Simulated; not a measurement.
# AlPH4 at 11 levels of theory: results, times and hardware

AlPH4 has 6 atoms, and is taken here as neutral and with spin multiplicity 3, which need not be its ground state. A run at the CCSDT(Q)/cc-pVDZ level (56 basis functions) needed 23 s, on one NVIDIA H100 GPU and 2 threads of an AMD EPYC 7R13 (Zen 3).

Neighbour distances: Al–P 2.32 Å, P–H 1.42 Å, Al–H 1.59 Å. Single points, run with an electronic-structure code. Settings: unrestricted.

| Method | Basis | Energy (hartree) | Correlation energy (hartree) | Wall time | Hardware | Notes |
| --- | --- | --- | --- | --- | --- | --- |
| PBE | cc-pVDZ (56 functions) | −585.71694 | – | 7.5 s | 1 thread, AMD EPYC 7R13 (Zen 3) |  |
| r²SCAN | cc-pVDZ (56 functions) | −585.96813 | – | 19 s | 1 thread, AMD EPYC 7R13 (Zen 3) |  |
| HF | cc-pVDZ (56 functions) | −584.83487 | – | 0.70 s | 1 thread, AMD EPYC 7R13 (Zen 3) |  |
| B3LYP | cc-pVDZ (56 functions) | −586.06282 | – | 3.7 s | 1 thread, AMD EPYC 7R13 (Zen 3) |  |
| PBE0 | cc-pVDZ (56 functions) | −585.77292 | – | 2.4 s | 1 thread, AMD EPYC 7R13 (Zen 3) |  |
| ωB97M-V | cc-pVDZ (56 functions) | −585.95258 | – | 10 s | 1 thread, AMD EPYC 7R13 (Zen 3) |  |
| B2PLYP | cc-pVDZ (56 functions) | −585.75057 | – | 2.0 s | 1 thread, AMD EPYC 7R13 (Zen 3) | 10 frozen orbitals |
| RPA@PBE | cc-pVDZ (56 functions) | −585.20059 | −0.39947 | 11 s | 1 thread, AMD EPYC 7R13 (Zen 3) | 10 frozen orbitals |
| CCSD(T) | cc-pVDZ (56 functions) | −585.06372 | −0.22885 | 6.5 s | 1 thread, AMD EPYC 7R13 (Zen 3) | 10 frozen orbitals |
| CCSD(T) | cc-pVTZ (124 functions) | −585.14177 | −0.27668 | 6.0 s | 1 × NVIDIA H100 + 2 threads, AMD EPYC 7R13 (Zen 3) | 10 frozen orbitals; also forces |
| CCSDT(Q) | cc-pVDZ (56 functions) | −585.06556 | −0.23068 | 23 s | 1 × NVIDIA H100 + 2 threads, AMD EPYC 7R13 (Zen 3) | 10 frozen orbitals |

No ratio to PBE/cc-pVDZ is drawn for the higher levels, because of different hardware or settings or searches for a lower state. CCSDT(Q)/cc-pVDZ lies 1.84 millihartree below CCSD(T)/cc-pVDZ.

Another geometry was used too. Neighbour distances: Al–P 2.44 Å, P–H 1.41 to 1.42 Å, Al–H 1.60 to 1.67 Å. Single points, computed with an electronic-structure code. Settings: cc-pVDZ (56 functions); unrestricted. Hardware for each run: 1 thread of an Arm Neoverse V2.

| Method | Energy (hartree) | Correlation energy (hartree) | Wall time | Notes |
| --- | --- | --- | --- | --- |
| PBE | −585.77035 | – | 1.4 s |  |
| MP2 | −585.07120 | −0.17743 | 0.48 s | 10 frozen orbitals |

No ratio is drawn from the two times, because of searches for a lower state.

The CCSDT(Q)/cc-pVDZ run was launched with `dft run in.yaml --threads 2 --pin off --events-out ev --progress --plain --max-ram 16896MiB --backend cuda --devices 0, --max-vram 18GiB`.

Times are wall-clock times, each measured once on a host shared with other jobs, which makes it rough. Other jobs may have used the GPU too. The times of the program are those of a development build of December 2026. Unless noted, its times include a search for a lower state from other starts. Results belong to these settings; their convergence is not shown here.
